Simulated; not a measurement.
# How long does CCSD(T) take for C2H9AlSe?

C2H9AlSe (SMILES [CH3][AlH-]([CH3])[SeH2+]) has 13 atoms, and is taken here as neutral and with spin multiplicity 1. A run at the CCSD(T)/def2-TZVPP level (278 basis functions) needed 4.9 min, on 4 threads of an Arm Neoverse V1. Every run below took under ten minutes.

Neighbour distances include: Al–Se 2.71 Å, Al–C 1.97 Å, Se–H 1.47 Å, Al–H 1.60 Å. Single points, run with an electronic-structure code. Each one ran with 4 threads of an Arm Neoverse V1.

| Method | Basis | Energy (hartree) | Correlation energy (hartree) | HOMO–LUMO gap (eV) | Dipole (D) | Wall time | Notes |
| --- | --- | --- | --- | --- | --- | --- | --- |
| LDA | def2-TZVPP (278 functions) | −2720.37035 | – | 4.31 | – | 1.6 s |  |
| BLYP-D4 | def2-TZVPP (278 functions) | −2725.65261 | – | 4.22 | – | 2.6 s |  |
| B97M-V | def2-TZVPP (278 functions) | −2725.16797 | – | 4.78 | – | 12 s |  |
| r²SCAN-D4 | def2-TZVPP (278 functions) | −2725.56700 | – | 4.77 | 3.21 | 6.5 s | also forces |
| HSE06-D4 | def2-TZVPP (278 functions) | −2725.15006 | – | 5.67 | – | 4.6 s |  |
| LC-ωPBE | def2-TZVPP (278 functions) | −2725.20364 | – | 11.53 | – | 3.5 s |  |
| PBE0-D4 | def2-TZVPP (278 functions) | −2725.15957 | – | 6.46 | – | 4.2 s |  |
| B2PLYP | def2-TZVPP (278 functions) | −2725.07425 | – | – | – | 7.5 s | 16 frozen orbitals |
| MP2 | def2-QZVPP (543 functions) | −2723.91542 | −1.07821 | – | – | 34 s | 16 frozen orbitals |
| RPA@PBE | def2-TZVPP (278 functions) | −2723.99687 | −1.27020 | – | – | 8.0 s | 16 frozen orbitals |
| CCSD(T) | def2-TZVPP (278 functions) | −2723.60585 | −0.82740 | – | – | 4.9 min | 16 frozen orbitals |

On like hardware and at like settings, B2PLYP/def2-TZVPP took about 4.6 times as long as LDA/def2-TZVPP, RPA@PBE/def2-TZVPP about 4.9 times and CCSD(T)/def2-TZVPP about 180 times. No ratio to LDA/def2-TZVPP is drawn for r²SCAN-D4/def2-TZVPP or MP2/def2-QZVPP, since the runs differ in settings.

The CCSD(T)/def2-TZVPP run was launched with `dft run in.yaml --threads 4 --pin off --events-out ev --progress --plain --max-ram 10444MiB`.

Times are wall-clock times, each measured once on a shared host, where other jobs can slow it. The times of the program are those of a development build of December 2026. Unless noted, its times include a search for a lower state from other starts. The results hold for the settings shown, and need not be converged.
